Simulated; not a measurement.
# Timings for HfHSCl2F: PBE and PBE0-DH

HfHSCl2F (SMILES [F][Hf]([SH])([Cl])[Cl]) has 6 atoms, and is taken here as neutral and with spin multiplicity 3, which need not be its ground state. A run at the PBE0-DH/def2-SVP level (105 basis functions) finished in 26 s, on 4 threads of an Arm Neoverse V2. Every run below took under a minute.

Neighbour distances: Hf–Cl 2.33 Å, Hf–S 2.42 Å, Hf–F 1.88 Å, S–H 1.35 Å. Single points with forces, computed with an electronic-structure code. Settings: unrestricted; core potential. Each run used 4 threads of an Arm Neoverse V2.
- PBE (def2-TZVPP, 227 functions): 45 s; energy −1466.66385 hartree, dipole 2.41 D
- PBE0-DH (def2-SVP, 105 functions; 16 frozen orbitals): 26 s; energy −1465.99030 hartree

No cost ratio is given, since the runs differ in settings.

The PBE0-DH/def2-SVP run was launched with `dft run in.yaml --threads 4 --pin off --events-out ev --progress --plain --max-ram 10444MiB`.

Times are wall-clock times, each measured once on a host shared with other jobs, which makes it rough. The times of the program are those of a development build of December 2026. Unless noted, its times include a search for a lower state from other starts. The results hold for the settings shown, and need not be converged.
